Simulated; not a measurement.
# What PBE and CCSD(T) cost for C3H6BFSi

C3H6BFSi has 12 atoms, and is taken here as neutral and with spin multiplicity 1. A run at the CCSD(T)/def2-TZVPP level (281 basis functions) took 4.5 min, on 4 threads of an Arm Neoverse V1. Every run below took under five minutes.

Neighbour distances include: Si–C 1.88 to 1.89 Å, B–Si 2.37 Å, B–F 1.33 Å, C–C 1.33 Å. Single points, computed with an electronic-structure code. Each one ran with 4 threads of an Arm Neoverse V1.

| Method | Basis | Energy (hartree) | Correlation energy (hartree) | HOMO–LUMO gap (eV) | Dipole (D) | Wall time | Notes |
| --- | --- | --- | --- | --- | --- | --- | --- |
| PBE-D4 | def2-TZVPP (281 functions) | −531.80717 | – | 3.58 | 0.91 | 3.2 s | also forces |
| r²SCAN-D4 | def2-TZVPP (281 functions) | −532.09199 | – | 4.01 | 0.97 | 6.0 s | also forces |
| PBE0-D4 | def2-TZVPP (281 functions) | −531.85651 | – | 5.80 | – | 3.7 s |  |
| ωB97M-V | def2-TZVPP (281 functions) | −532.13354 | – | 10.07 | 1.03 | 15 s | also forces |
| ωB97X-V | def2-TZVPP (281 functions) | −532.12713 | – | 10.35 | – | 10 s |  |
| B2PLYP | def2-TZVPP (281 functions) | −531.93834 | – | – | – | 7.5 s | 10 frozen orbitals |
| MP2 | def2-QZVPP (535 functions) | −531.32205 | −1.01284 | – | – | 38 s | 10 frozen orbitals |
| CCSD(T) | def2-TZVPP (281 functions) | −531.31855 | −1.02871 | – | – | 4.5 min | 10 frozen orbitals |

On like hardware and at like settings, r²SCAN-D4/def2-TZVPP took about 1.9 times as long as PBE-D4/def2-TZVPP, and ωB97M-V/def2-TZVPP about 4.5 times. No ratio to PBE-D4/def2-TZVPP is drawn for the other higher levels, since the runs differ in settings.

The CCSD(T)/def2-TZVPP run was launched with `dft run in.yaml --threads 4 --pin off --events-out ev --progress --plain --max-ram 10444MiB`.

Times are wall-clock times, each measured once on a host shared with other jobs, which makes it rough. The program was a development build of December 2026, and later builds may differ in speed. Unless noted, its times include a search for a lower state from other starts. The results hold for the settings shown, and need not be converged.
